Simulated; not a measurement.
# How long does r²SCAN take for CHFINaSi?

CHFINaSi (SMILES F[Si]1(I)[CH+][Na-]1) has 6 atoms, and is taken here as neutral and with spin multiplicity 1. A run at the r²SCAN-D4/def2-SVP level (92 basis functions) finished in 3.6 s, on 1 thread of an Arm Neoverse V1. Every run below took under ten seconds.

Neighbour distances include: Si–I 2.48 Å, Na–Si 3.19 Å, Si–F 1.64 Å, Si–C 1.74 Å. Single points, computed with an electronic-structure code. Each run used 1 thread of an Arm Neoverse V1.
- r²SCAN-D4 (def2-SVP, 92 functions; no search from other starts; core potential): 3.6 s; energy −887.80709 hartree
- HF (STO-3G, 56 functions): 0.80 s; energy −7432.09396 hartree

No cost ratio is given, since the runs differ in settings.

The r²SCAN-D4/def2-SVP run was launched with `dft run input.yaml --threads 1 --pin off --max-ram 2610MiB --events-out events.jsonl --progress --plain --runs-dir runs`.

Times are wall-clock times, each measured once on a host shared with other jobs, which makes it rough. The times of the program are those of a development build of December 2026. Unless noted, its times include a search for a lower state from other starts. The results hold for the settings shown, and need not be converged.
